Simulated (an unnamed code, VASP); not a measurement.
# How long does HSE06 take for CaIn15P16?

The system is a supercell of composition CaIn15P16 with a charge of −1 per cell. A run at the HSE06 level (32 atoms, 1×1×1 shifted k mesh) took 16 min in VASP, with 1 MPI rank on an AMD EPYC (Zen 5).

Cell: 32 atoms, edges of 10.233 Å, angles of 109.5°, 25.78 Å³ per atom. Single points with forces and stress, computed with VASP 6.6.1. Settings: no spin polarisation.
- PBE (plane waves to 400 eV with PAW (Ca_sv, In_d, P); 1×1×1 mesh): 2.9 min with 1 MPI rank on an AMD EPYC (Zen 5); largest force 0.235 eV/Å
- r²SCAN (plane waves to 440 eV with PAW (Ca_sv, In_d, P); 1×1×1 shifted mesh; symmetry off): 15 min with 1 MPI rank on an Intel Xeon; largest force 0.152 eV/Å
- HSE06 (plane waves to 400 eV with PAW (Ca_sv, In_d, P); 1×1×1 shifted mesh; PRECFOCK = Fast; symmetry off): 16 min with 1 MPI rank on an AMD EPYC (Zen 5); largest force 0.172 eV/Å

No ratio to PBE is drawn for r²SCAN or HSE06, since the runs differ in hardware or settings. The times of r²SCAN and HSE06 include a first step with PBE, which took 3.6 min and 3.5 min.

The cell is the same as above. Single points with forces, run with the unnamed code. Settings: a 1×1×1 shifted k mesh; no spin polarisation.
- PBE (plane waves to 550 eV with PAW (an earlier set)): gap 2.07 eV, largest force 0.030 eV/Å
- r²SCAN (plane waves to 500 eV with PAW (an earlier set)): gap 2.44 eV, largest force 0.120 eV/Å
- r²SCAN (plane waves to 500 eV with PAW (an earlier set)): gap 2.44 eV, largest force 0.120 eV/Å

No ratio to PBE is drawn for r²SCAN (CPU) or r²SCAN (GPU), since the runs differ in hardware or settings.

Each step of the HSE06 run was launched with `mpirun -np 1 vasp_std > vasp.out`.

Each time is the wall time of a single run on a shared host, where other jobs can slow it. The unnamed code was a development build of December 2026. Gaps lie between the cell's highest filled and lowest empty level on the k mesh. The 1×1×1 mesh is coarse, and a denser one would cost more. Results belong to these settings; their convergence is not shown here.
